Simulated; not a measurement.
The cost of calculations on C3H8O2SSi

C3H8O2SSi (SMILES O[SiH]1CC(S)CO1) has 15 atoms, and is taken here as neutral and with spin multiplicity 1. A run at the CCSD(T)/def2-SVP level (146 basis functions) needed 25 s, on 4 threads of an Arm Neoverse V2. Every run below took under a minute.

Neighbour distances include: C–S 1.82 Å, Si–O 1.65 to 1.68 Å, Si–C 1.89 Å, C–O 1.41 Å. Single points, computed with an electronic-structure code. Each one ran with 4 threads of an Arm Neoverse V2.

Method   Basis                       Energy (hartree)  Correlation energy (hartree)  Wall time  Notes
MP2      def2-TZVPP (351 functions)  −955.96124        −1.27794                      8.1 s      15 frozen orbitals
CCSD(T)  def2-SVP (146 functions)    −955.21997        −1.10658                      25 s       15 frozen orbitals

No cost ratio is given, since the runs differ in settings.

Another geometry was used too. Neighbour distances include: C–S 1.82 Å, Si–O 1.62 to 1.64 Å, Si–C 1.91 Å, C–O 1.40 Å. Single point, run with an electronic-structure code. Settings: def2-SVP (146 functions); no search from other starts. r²SCAN-D4 took 1.8 s on 4 threads of an Arm Neoverse V2. Result: energy −956.73080 hartree.

The CCSD(T)/def2-SVP run was launched with:
    dft run input.yaml --threads 4 --pin off --max-ram 7830MiB --events-out events.jsonl --progress --plain --runs-dir runs

Each time is the wall time of a single run on a host shared with other jobs, which makes it rough. The times of the program are those of a development build of December 2026. Unless noted, its times include a search for a lower state from other starts. Results belong to these settings; their convergence is not shown here.
